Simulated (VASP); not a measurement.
# Timings for Na2UO4: PBE and r²SCAN

The system is a periodic cell of composition Na2UO4. A run at the r²SCAN level (28 atoms, 4×2×4 k mesh) needed 86 min in VASP, with 4 MPI ranks on an AMD EPYC 7R13 (Zen 3).

Cell: 28 atoms, space group Pccn, edges of 5.805, 11.708 and 5.970 Å, angles of 90°, 14.49 Å³ per atom. Single points with forces and stress, run with VASP 6.6.1. Settings: plane waves to 800 eV with PAW (Na_pv, O, U); a 4×2×4 k mesh; no spin polarisation.

| Method | Gap (eV) | Pressure (GPa) | Largest force (eV/Å) | Wall time | Hardware | Notes |
| --- | --- | --- | --- | --- | --- | --- |
| PBE | 2.03 | 4.0 | 0.151 | 22 min | 4 MPI ranks, Intel Xeon Platinum 8375C (Ice Lake) |  |
| r²SCAN | 2.25 | 0.7 | 0.204 | 86 min | 4 MPI ranks, AMD EPYC 7R13 (Zen 3) | also field gradients |

No ratio is drawn from the two times, since the runs differ in hardware and settings. The gap is 0.22 eV wider with r²SCAN than with PBE. The time of r²SCAN includes a first step with PBE, which took 29 min. A busy host probably lengthened the run of r²SCAN.

Each step of the r²SCAN run was launched with `mpirun -np 4 vasp_std > vasp.out`.

Times are wall-clock times, each measured once on a shared host, where other jobs can slow it. Gaps are read on the k mesh, which can miss the band edges. The results hold for the settings shown, and need not be converged.
